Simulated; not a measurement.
# Ge2Te4 at 8 levels of theory: results, times and hardware

Ge2Te4 has 6 atoms, and is taken here as neutral and with spin multiplicity 1. A run at the RPA@PBE/def2-TZVP level (296 basis functions) took 22 s, on 4 threads of an Arm Neoverse V2, building on an earlier run. Every run below took under a minute.

Neighbour distances: Te–Te 2.75 Å, Ge–Te 2.40 to 2.59 Å. Single points, run with an electronic-structure code. Settings: no search from other starts. Hardware for each run: 4 threads of an Arm Neoverse V2.

| Method | Basis | Energy (hartree) | Correlation energy (hartree) | HOMO–LUMO gap (eV) | Wall time | Notes |
| --- | --- | --- | --- | --- | --- | --- |
| PBE-D4 | def2-TZVP (296 functions) | −5225.69331 | – | 1.63 | 5.5 s | core potential; started from an earlier run |
| r²SCAN-D4 | def2-TZVP (296 functions) | −5226.71881 | – | 1.81 | 11 s | core potential; started from an earlier run |
| HF | STO-3G (144 functions) | −30292.25894 | – | 8.18 | 4.4 s |  |
| LC-ωPBE | def2-TZVP (296 functions) | −5225.82513 | – | 7.03 | 9.5 s | core potential; started from an earlier run |
| PBE0-D4 | def2-TZVP (296 functions) | −5225.84876 | – | 3.07 | 18 s | core potential; started from an earlier run |
| ωB97X-V | def2-TZVP (296 functions) | −5225.82859 | – | 6.74 | 29 s | core potential; started from an earlier run |
| MP2 | def2-TZVP (296 functions) | −5221.22402 | −2.30703 | – | 19 s | 34 frozen orbitals; core potential; started from an earlier run |
| RPA@PBE | def2-TZVP (296 functions) | −5221.78128 | −2.97949 | – | 22 s | 34 frozen orbitals; core potential; started from an earlier run |

No ratio to PBE-D4/def2-TZVP is drawn for the higher levels, because of a start from an earlier run.

The RPA@PBE/def2-TZVP run was launched with `dft run in.yaml --threads 4 --pin off --events-out ev --progress --plain --max-ram 4787MiB`.

Times are wall-clock times, each measured once on a host shared with other jobs, which makes it rough. The times of the program are those of a development build of December 2026. The results hold for the settings shown, and need not be converged.
